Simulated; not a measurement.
# What PBEsol and HSE06 cost for BeAl47N48

The system is a supercell of composition BeAl47N48. A relaxation of the atoms at the HSE06 level (96 atoms, 1×1×1 shifted k mesh) took 53 s, on one NVIDIA GB200 GPU and 8 threads of an Arm Neoverse V2.

Starting cell: 96 atoms, edges of 9.341, 10.787 and 9.967 Å, angles of 90°, 10.46 Å³ per atom. Relaxation of the atoms, run with an electronic-structure code. Further output: populations and analysis of states. Settings: plane waves to 420 eV with PAW; a 1×1×1 shifted k mesh; spin-polarised; symmetry off. HSE06 took 53 s on one NVIDIA GB200 GPU and 8 threads of an Arm Neoverse V2. Result: gap 2.20 eV, net moment 1.00 μB.

Starting cell: 96 atoms, edges of 9.341, 10.787 and 9.967 Å, angles of 90°, 10.46 Å³ per atom. Its atoms' positions may differ from those above. Relaxation of the atoms, computed with an electronic-structure code. Further output: populations. Settings: plane waves to 420 eV with PAW; a 1×1×1 shifted k mesh; spin-polarised; symmetry off. PBEsol took 8.5 s on one NVIDIA GB200 GPU and 8 threads of an Arm Neoverse V2. Result: gap 0.37 eV, net moment 1.00 μB.

The HSE06 run was launched with `dft run in.yaml --threads 8 --pin off --max-ram 118750MiB --runs-dir r --events-out ev --progress --plain --backend cuda --devices 0, --max-vram 170GiB`.

Times are wall-clock times, each measured once on a host shared with other jobs, which makes it rough. Other jobs may have used the GPU too. The program was a development build of December 2026, and later builds may differ in speed. With spin, its times can include a search for a lower state. Gaps lie between the cell's highest filled and lowest empty level on the k mesh. Results belong to these settings; their convergence is not shown here.
